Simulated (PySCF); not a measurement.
# How long does PBE0 take for C6H4ClF3?

C6H4ClF3 (SMILES C#CC1(C(F)(F)F)CC1Cl) has 14 atoms, and is taken here as neutral and with spin multiplicity 1. An NMR calculation at the PBE0/pcSseg-1 level (197 basis functions) needed 94 s in PySCF, on 1 thread of an Intel Xeon at 2.5 GHz. Every run below took under five minutes.

Neighbour distances: C–Cl 1.74 Å, C–F 1.33 to 1.34 Å, C–C 1.21 to 1.52 Å, C–H 1.07 to 1.09 Å. NMR calculations, computed with PySCF 2.14.0 (with in-house routines). Settings: pcSseg-1 (197 functions); density fitting. Each run used 1 thread of an Intel Xeon at 2.5 GHz.

| Method | Mean C shielding (ppm) | Mean H shielding (ppm) | HOMO–LUMO gap (eV) | Wall time | Notes |
| --- | --- | --- | --- | --- | --- |
| KT2 | 122.0 | 29.19 | 5.90 | 75 s |  |
| PBE0 | 120.7 | 28.98 | 8.28 | 94 s | continuum solvent, chloroform; also field gradients and fields on a grid |

No ratio is drawn from the two times, since the runs differ in settings.

Times are wall-clock times, each measured once on a host shared with other jobs, which makes it rough. Results belong to these settings; their convergence is not shown here.
